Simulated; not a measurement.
# GaSiH3Te: results and run times by method

GaSiH3Te (SMILES [SiH3][Te][Ga]) has 6 atoms, and is taken here as neutral and with spin multiplicity 3, which need not be its ground state. A run at the PBE0/def2-TZVPD level (183 basis functions) took 23 s, on 2 threads of an Arm Neoverse V2. Every run below took under a minute.

Neighbour distances: Ga–Te 2.68 Å, Si–Te 2.47 Å, Si–H 1.49 to 1.53 Å. Single point, computed with an electronic-structure code. Settings: def2-TZVPD (183 functions); unrestricted; core potential. PBE0 took 23 s on 2 threads of an Arm Neoverse V2. Result: energy −2483.77527 hartree.

Another geometry was used too. Neighbour distances: Ga–Te 2.75 Å, Si–Te 2.45 Å, Si–H 1.45 to 1.48 Å. Single point, run with an electronic-structure code. Settings: def2-SVP (91 functions); unrestricted; no search from other starts; core potential. r²SCAN-D4 took 4.8 s on 2 threads of an Arm Neoverse V2. Result: energy −2483.85224 hartree.

The PBE0/def2-TZVPD run was launched with `dft run input.yaml --threads 2 --pin off --max-ram 4350MiB --events-out events.jsonl --progress --plain --runs-dir runs`.

Times are wall-clock times, each measured once on a host shared with other jobs, which makes it rough. The program was a development build of December 2026, and later builds may differ in speed. Unless noted, its times include a search for a lower state from other starts. Results belong to these settings; their convergence is not shown here.
